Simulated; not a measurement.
# The cost of calculations on C2H11GeNSi2

C2H11GeNSi2 (SMILES C=CN([SiH3])[SiH2][GeH3]) has 17 atoms, and is taken here as neutral and with spin multiplicity 1. A run at the CCSD(T)/def2-SVP level (165 basis functions) took 1.7 min, on 2 threads of an Arm Neoverse V2. Every run below took under five minutes.

Neighbour distances include: Ge–Si 2.40 Å, Si–N 1.77 Å, C–N 1.40 Å, C–C 1.34 Å. Single points, run with an electronic-structure code. Each one ran with 2 threads of an Arm Neoverse V2.

| Method | Basis | Energy (hartree) | Correlation energy (hartree) | Wall time | Notes |
| --- | --- | --- | --- | --- | --- |
| MP2 | def2-TZVPP (379 functions) | −2790.96112 | −1.05328 | 27 s | 22 frozen orbitals |
| CCSD(T) | def2-SVP (165 functions) | −2790.26459 | −0.97986 | 1.7 min | 22 frozen orbitals |

No cost ratio is given, since the runs differ in settings.

Another geometry was used too. Neighbour distances include: Ge–Si 2.33 Å, Si–N 1.75 Å, C–N 1.38 Å, C–C 1.33 Å. Single point, run with an electronic-structure code. Settings: def2-SVP (165 functions); no search from other starts. r²SCAN-D4 took 5.4 s on 2 threads of an Arm Neoverse V2. Result: energy −2792.88378 hartree, HOMO–LUMO gap 4.82 eV.

The CCSD(T)/def2-SVP run was launched with `dft run input.yaml --threads 2 --pin off --max-ram 5220MiB --events-out events.jsonl --progress --plain --runs-dir runs`.

Times are wall-clock times, each measured once on a shared host, where other jobs can slow it. The program was a development build of December 2026, and later builds may differ in speed. Unless noted, its times include a search for a lower state from other starts. Results belong to these settings; their convergence is not shown here.
